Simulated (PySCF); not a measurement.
Timings for YbH2O: BLYP and M06-L

YbH2O has 4 atoms, and is taken here with a charge of +2 and with spin multiplicity 1. A run at the M06-L level (55 basis functions) took 2.0 s in PySCF, on 2 threads of an AMD EPYC 7R43 (Zen 3), building on an earlier run. Every run below took under ten seconds.

Neighbour distances: Yb–O 2.35 Å, O–H 0.98 Å. Single points with forces, computed with PySCF 2.14.0. Settings: Yb lcecp-0-SVP with ECP60, O def2-SVP, H def2-SVP (55 functions); density fitting; 14 f electrons in the core, outside the multiplicity; started from an earlier run. Hardware for each run: 2 threads of an AMD EPYC 7R43 (Zen 3).

Method  Energy (hartree)  HOMO–LUMO gap (eV)  Wall time
BLYP    −108.72782        5.22                1.6 s
M06-L   −108.79557        6.73                2.0 s

No cost ratio is given, because of a start from an earlier run.

The M06-L run was launched with:
    OMP_NUM_THREADS=2 python run.py

Times are wall-clock times, each measured once on a shared host, where other jobs can slow it. The results hold for the settings shown, and need not be converged.
